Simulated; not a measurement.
Timings for SiN3H: r²SCAN, CCSD(T) and more

SiN3H (SMILES n1n2[nH][si]1-2) has 5 atoms, and is taken here as neutral and with spin multiplicity 1. A run at the CCSD(T)/def2-TZVPP level (149 basis functions) took 38 s, on 1 thread of an Arm Neoverse V1. Every run below took under a minute.

Neighbour distances: Si–N 1.83 to 2.17 Å, N–N 1.27 to 1.40 Å, N–H 1.03 Å. Single points, run with an electronic-structure code. Each run used 1 thread of an Arm Neoverse V1.

Method   Basis                       Energy (hartree)  Correlation energy (hartree)  HOMO–LUMO gap (eV)  Dipole (D)  Wall time  Notes
PBE0     def2-TZVPD (163 functions)  −454.01001        –                             3.54                3.01        5.7 s      also forces
CCSD(T)  def2-TZVPP (149 functions)  −453.55965        −0.74630                      –                   –           38 s       8 frozen orbitals

No ratio is drawn from the two times, since the runs differ in settings.

Another geometry was used too. Neighbour distances: Si–N 1.77 to 2.19 Å, N–N 1.27 to 1.34 Å, N–H 1.01 Å. Single point, run with an electronic-structure code. Settings: def2-SVP (65 functions); no search from other starts. r²SCAN-D4 took 1.8 s on 1 thread of an Arm Neoverse V1. Result: energy −453.89603 hartree.

The CCSD(T)/def2-TZVPP run was launched with:
    dft run input.yaml --threads 1 --pin off --max-ram 2610MiB --events-out events.jsonl --progress --plain --runs-dir runs

Times are wall-clock times, each measured once on a shared host, where other jobs can slow it. The program was a development build of December 2026, and later builds may differ in speed. Unless noted, its times include a search for a lower state from other starts. The results hold for the settings shown, and need not be converged.
